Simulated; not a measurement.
# Si2NH3Se at 4 levels of theory: results, times and hardware

Si2NH3Se (SMILES [NH+]1=[Si-][Se][SiH2]1) has 7 atoms, and is taken here as neutral and with spin multiplicity 1. A run at the CCSD(T)/def2-SVP level (97 basis functions) needed 26 s, on 1 thread of an Intel Xeon at 2.5 GHz (Skylake/Cascade Lake). Every run below took under a minute.

Neighbour distances: Si–Se 2.29 to 2.38 Å, Si–N 1.75 to 1.76 Å, Si–H 1.49 Å, N–H 1.02 Å. Single points, run with an electronic-structure code. Each one ran with 1 thread of an Intel Xeon at 2.5 GHz (Skylake/Cascade Lake).
- PBE0 (def2-TZVPD, 207 functions; also forces): 35 s; energy −3036.62929 hartree, HOMO–LUMO gap 4.93 eV, dipole 2.48 D
- MP2 (def2-TZVPP, 205 functions; 20 frozen orbitals): 27 s; energy −3034.72417 hartree, correlation energy −0.69078 hartree
- CCSD(T) (def2-SVP, 97 functions; 20 frozen orbitals): 26 s; energy −3034.08041 hartree, correlation energy −0.62160 hartree

No ratio to PBE0/def2-TZVPD is drawn for MP2/def2-TZVPP or CCSD(T)/def2-SVP, since the runs differ in settings.

Another geometry was used too. Neighbour distances: Si–Se 2.28 to 2.41 Å, Si–N 1.74 Å, Si–H 1.46 Å, N–H 1.01 Å. Single point, computed with an electronic-structure code. Settings: def2-SVP (97 functions); no search from other starts. r²SCAN-D4 took 8.4 s on 1 thread of an Intel Xeon at 2.5 GHz (Skylake/Cascade Lake). Result: energy −3036.56265 hartree.

A busy host probably lengthened the run of r²SCAN-D4.

The CCSD(T)/def2-SVP run was launched with `dft run input.yaml --threads 1 --pin off --max-ram 2610MiB --events-out events.jsonl --progress --plain --runs-dir runs`.

Each time is the wall time of a single run on a host shared with other jobs, which makes it rough. The program was a development build of December 2026, and later builds may differ in speed. Unless noted, its times include a search for a lower state from other starts. The results hold for the settings shown, and need not be converged.
